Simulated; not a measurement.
# How long does HSE06 take for KVO3?

The system is a crystal of composition KVO3. A run at the HSE06 level (5 atoms, 4×4×4 k mesh) needed 16 s, on 4 threads of an Arm Neoverse N1. Every run below took under a minute.

Cell: 5 atoms, space group Pm-3m, edges of 3.789 Å, angles of 90°, 10.88 Å³ per atom. Single points with forces and stress, computed with an electronic-structure code. Settings: no spin polarisation.

| Method | Basis | k mesh | Gap (eV) | Pressure (GPa) | Wall time | Hardware | Notes |
| --- | --- | --- | --- | --- | --- | --- | --- |
| PBE | PAW, 420 eV | 6×6×6 | 0.08 | 5.5 | 0.91 s | 4 threads, Arm Neoverse V1 | also bands on a path and fields on a grid |
| PBEsol | PAW, 420 eV | 4×4×4 | 0.03 | −1.3 | 0.82 s | 4 threads, Arm Neoverse N1 |  |
| r²SCAN | PAW, 500 eV | 6×6×6 | 0.25 | 0.0 | 2.0 s | 4 threads, Arm Neoverse V1 | also bands on a path |
| HSE06 | PAW, 420 eV | 4×4×4 | 0.96 | −3.2 | 16 s | 4 threads, Arm Neoverse N1 |  |
| PBE0 | PAW, 420 eV | 4×4×4 | 1.68 | −3.5 | 18 s | 1 × NVIDIA H100 + 2 threads, AMD EPYC 7R13 (Zen 3) | also bands on a path and fields on a grid |

No ratio to PBE is drawn for r²SCAN, HSE06 or PBE0, since the runs differ in hardware or settings. From PBEsol to HSE06 the gap goes from 0.03 to 0.96 eV.

Starting cell: 5 atoms, space group Pm-3m, edges of 3.828 Å, angles of 90°, 11.22 Å³ per atom. Relaxations of cell and atoms, run with an electronic-structure code. Settings: a 6×6×6 k mesh; no spin polarisation. Each run used 2 threads of an AMD EPYC 7R13 (Zen 3).

| Method | Basis | Relaxed volume (Å³/atom) | Gap (eV) | Wall time | Notes |
| --- | --- | --- | --- | --- | --- |
| PBEsol | PAW, 420 eV | 10.80 | 0.05 | 4.8 s |  |
| r²SCAN | PAW, 500 eV | 10.88 | 0.25 | 7.3 s | also fields on a grid |

No ratio is drawn from the two times, since the runs differ in settings.

The HSE06 run was launched with `dft run input.yaml --threads 4 --pin off --max-ram 4608MiB --backend cpu --events-out ev --progress --plain --runs-dir out`.

Times are wall-clock times, each measured once on a host shared with other jobs, which makes it rough. Other jobs may have used the GPU too. The program was a development build of December 2026, and later builds may differ in speed. Gaps are read on the k mesh, which can miss the band edges. The results hold for the settings shown, and need not be converged.
